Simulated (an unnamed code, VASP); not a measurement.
# How long does HSE06 take for Ge6Si10?

The system is an interface cell of composition Ge6Si10. A run at the HSE06 level (16 atoms, 4×4×1 k mesh) took 14 s in the unnamed code, on one NVIDIA H100 GPU and 4 threads of an AMD EPYC 7R13 (Zen 3).

Cell: 16 atoms, edges of 4.013, 4.013 and 21.487 Å, angles of 90°. Single points with forces, populations and analysis of states, run with the unnamed code. Settings: a 4×4×1 k mesh; no spin polarisation. Each run used one NVIDIA H100 GPU and 4 threads of an AMD EPYC 7R13 (Zen 3).
- r²SCAN (plane waves to 500 eV with PAW): 5.1 s; gap 0.02 eV, largest force 0.030 eV/Å
- HSE06 (plane waves to 420 eV with PAW): 14 s; gap 0.32 eV, largest force 0.025 eV/Å

No cost ratio is given, since the runs differ in settings.

Another structure of this composition: 16 atoms, edges of 4.013, 4.013 and 21.640 Å, angles of 90°. Single point with forces and stress, run with VASP 6.6.1. Settings: plane waves to 410 eV with PAW (Ge_d, Si); a 6×6×1 k mesh; no spin polarisation. PBEsol result: no gap, largest force 0.387 eV/Å.

The HSE06 run was launched with `dft run in.yaml --threads 4 --pin off --max-ram 61750MiB --runs-dir r --events-out ev --progress --plain --backend cuda --devices 0, --max-vram 37GiB`.

Times are wall-clock times, each measured once on a shared host, where other jobs can slow it. Other jobs may have used the GPU too. The unnamed code was a development build of December 2026, and later builds may differ in speed. Gaps lie between the cell's highest filled and lowest empty level on the k mesh. The results hold for the settings shown, and need not be converged.
